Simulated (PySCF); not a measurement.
# The cost of calculations on C4H16AlNOSi

C4H16AlNOSi has 24 atoms, and is taken here as neutral and with spin multiplicity 1. An NMR calculation at the PBE0/pcSseg-1 level (230 basis functions) finished in 70 s in PySCF, on 1 thread of an Intel Xeon 6975P-C (Granite Rapids). Every run below took under five minutes.

Neighbour distances include: Al–O 1.87 Å, Si–N 1.71 Å, Al–N 1.86 Å, Al–C 2.03 Å. NMR calculations with field gradients, run with PySCF 2.14.0 (with in-house routines). Settings: density fitting. Hardware for each run: 1 thread of an Intel Xeon 6975P-C (Granite Rapids).

| Method | Basis | Mean C shielding (ppm) | Mean H shielding (ppm) | HOMO–LUMO gap (eV) | Wall time |
| --- | --- | --- | --- | --- | --- |
| B97-D | STO-3G (64 functions) | 205.1 | 31.98 | 4.70 | 22 s |
| PBE0 | pcSseg-1 (230 functions) | 162.2 | 29.04 | 5.68 | 70 s |

No ratio is drawn from the two times, since the runs differ in settings.

Times are wall-clock times, each measured once on a shared host, where other jobs can slow it. Results belong to these settings; their convergence is not shown here.
